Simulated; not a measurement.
# C4H6O2Si: results and run times by method

C4H6O2Si (SMILES O[SiH]1C=CC=CO1) has 13 atoms, and is taken here as neutral and with spin multiplicity 1. A run at the CCSD(T)/def2-SVP level (132 basis functions) needed 18 s, on 4 threads of an Arm Neoverse V2. Every run below took under a minute.

Neighbour distances include: Si–O 1.66 to 1.71 Å, Si–C 1.84 Å, C–O 1.34 Å, C–C 1.36 to 1.45 Å. Single points, run with an electronic-structure code. Hardware for each run: 4 threads of an Arm Neoverse V2.
- MP2 (def2-TZVPP, 312 functions; 11 frozen orbitals): 7.2 s; energy −595.04982 hartree, correlation energy −1.21584 hartree
- CCSD(T) (def2-SVP, 132 functions; 11 frozen orbitals): 18 s; energy −594.42160 hartree, correlation energy −1.05816 hartree

No ratio is drawn from the two times, since the runs differ in settings.

Another geometry was used too. Neighbour distances include: Si–O 1.62 to 1.65 Å, Si–C 1.87 Å, C–O 1.33 Å, C–C 1.34 to 1.44 Å. Single point, computed with an electronic-structure code. Settings: def2-SVP (132 functions); no search from other starts. r²SCAN-D4 took 1.6 s on 4 threads of an Arm Neoverse V2. Result: energy −595.51970 hartree.

The CCSD(T)/def2-SVP run was launched with `dft run input.yaml --threads 4 --pin off --max-ram 7830MiB --events-out events.jsonl --progress --plain --runs-dir runs`.

Each time is the wall time of a single run on a host shared with other jobs, which makes it rough. The program was a development build of December 2026, and later builds may differ in speed. Unless noted, its times include a search for a lower state from other starts. Results belong to these settings; their convergence is not shown here.
